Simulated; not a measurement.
Li4Te3: results and run times by method

Li4Te3 has 7 atoms, and is taken here with a charge of −1 and with spin multiplicity 2. A run at the RPA@PBE/def2-TZVPD level (245 basis functions) took 17 s, on 4 threads of an Intel Xeon Platinum 8259CL (Cascade Lake), building on an earlier run.

Neighbour distances: Te–Te 2.84 Å, Li–Te 2.58 to 2.72 Å, Li–Li 2.95 to 3.07 Å. Single points, computed with an electronic-structure code. Settings: unrestricted; no search from other starts. Each one ran with 4 threads of an Intel Xeon Platinum 8259CL (Cascade Lake).

Method     Basis                       Energy (hartree)  Correlation energy (hartree)  Wall time  Notes
LDA        def2-TZVPD (245 functions)  −832.81226        –                             3.2 s      core potential; started from an earlier run
PBE-D4     def2-TZVPD (245 functions)  −834.39809        –                             7.0 s      core potential; started from an earlier run; also forces
r²SCAN-D4  def2-TZVPD (245 functions)  −834.80519        –                             13 s       core potential; started from an earlier run
HF         STO-3G (101 functions)      −19671.21082      –                             2.5 s
PBE0-D4    def2-TZVPD (245 functions)  −834.47407        –                             17 s       core potential; started from an earlier run
B2PLYP     def2-TZVPD (245 functions)  −833.94791        –                             16 s       12 frozen orbitals; core potential; started from an earlier run
MP2        def2-TZVPD (245 functions)  −832.70810        −1.55229                      14 s       12 frozen orbitals; core potential; started from an earlier run
RPA@PBE    def2-TZVPD (245 functions)  −833.18767        −2.08085                      17 s       12 frozen orbitals; core potential; started from an earlier run

No ratio to PBE-D4/def2-TZVPD is drawn for the higher levels, since the runs differ in settings.

The RPA@PBE/def2-TZVPD run was launched with:
    dft run in.yaml --threads 4 --pin off --events-out ev --progress --plain --max-ram 4787MiB

Times are wall-clock times, each measured once on a host shared with other jobs, which makes it rough. The times of the program are those of a development build of December 2026. Results belong to these settings; their convergence is not shown here.
